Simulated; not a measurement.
# How long does HSE06 take for BeAl15N15?

The system is a supercell of composition BeAl15N15 with a charge of −1 per cell. A run at the HSE06 level (31 atoms, 1×1×1 shifted k mesh) finished in 26 s, on 8 threads of an Arm Neoverse V2, building on an earlier run. Every run below took under a minute.

Cell: 31 atoms, edges of 6.260, 6.260 and 10.035 Å, angles of 90°, 90° and 120°, 10.98 Å³ per atom. Single points with forces, run with an electronic-structure code. Settings: a 1×1×1 shifted k mesh; spin-polarised; total moment held. Each run used 8 threads of an Arm Neoverse V2.

| Method | Basis | Gap (eV) | Largest force (eV/Å) | Net moment (μB) | Wall time | Notes |
| --- | --- | --- | --- | --- | --- | --- |
| PBE | PAW (an earlier set), 550 eV | 0.90 | 0.037 | 1.00 | 4.8 s |  |
| r²SCAN | PAW (an earlier set), 500 eV | 1.48 | 0.190 | 1.00 | 7.3 s |  |
| HSE06 | PAW (an earlier set), 420 eV | 1.84 | 0.230 | 1.00 | 26 s | started from an earlier run; also populations, field gradients and analysis of states |

No ratio to PBE is drawn for r²SCAN or HSE06, since the runs differ in settings. At one k point in this cell, the results of HSE06 may be off.

The HSE06 run was launched with `dft run input.yaml --threads 8 --pin off --max-ram 19783MiB --backend cpu --events-out ev --progress --plain --runs-dir out`.

Times are wall-clock times, each measured once on a host shared with other jobs, which makes it rough. The times of the program are those of a development build of December 2026. With spin, its times can include a search for a lower state. Gaps lie between the cell's highest filled and lowest empty level on the k mesh. The 1×1×1 mesh is coarse, and a denser one would cost more. The results hold for the settings shown, and need not be converged.
